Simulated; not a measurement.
C5H8BrCuN2 at 6 levels of theory: results, times and hardware

C5H8BrCuN2 has 17 atoms, and is taken here as neutral and with spin multiplicity 1. A run at the RPA@PBE/def2-SVP level (201 basis functions) finished in 8.0 s, on 4 threads of an Arm Neoverse V2, building on an earlier run.

Neighbour distances include: Cu–Br 2.23 Å, Cu–C 1.86 Å, C–N 1.37 to 1.45 Å, C–C 1.37 Å. Single points, computed with an electronic-structure code. Settings: no search from other starts; started from an earlier run. Each run used 4 threads of an Arm Neoverse V2.

Method     Basis                      Energy (hartree)  Correlation energy (hartree)  HOMO–LUMO gap (eV)  Wall time  Notes
PBE-D4     def2-SVP (201 functions)   −4517.84435       –                             3.32                3.5 s
r²SCAN-D4  def2-TZVP (358 functions)  −4519.53355       –                             3.78                14 s
PBE0-D4    def2-SVP (201 functions)   −4517.96098       –                             5.46                5.5 s
B2PLYP     def2-TZVP (358 functions)  −4518.77526       –                             –                   24 s       25 frozen orbitals
MP2        def2-SVP (201 functions)   −4515.10740       −1.56868                      –                   4.7 s      25 frozen orbitals
RPA@PBE    def2-SVP (201 functions)   −4515.75628       −2.31729                      –                   8.0 s      25 frozen orbitals

No ratio to PBE-D4/def2-SVP is drawn for the higher levels, because of different settings or a start from an earlier run.

The RPA@PBE/def2-SVP run was launched with:
    dft run in.yaml --threads 4 --pin off --events-out ev --progress --plain --max-ram 4787MiB

Each time is the wall time of a single run on a shared host, where other jobs can slow it. The program was a development build of December 2026, and later builds may differ in speed. Results belong to these settings; their convergence is not shown here.
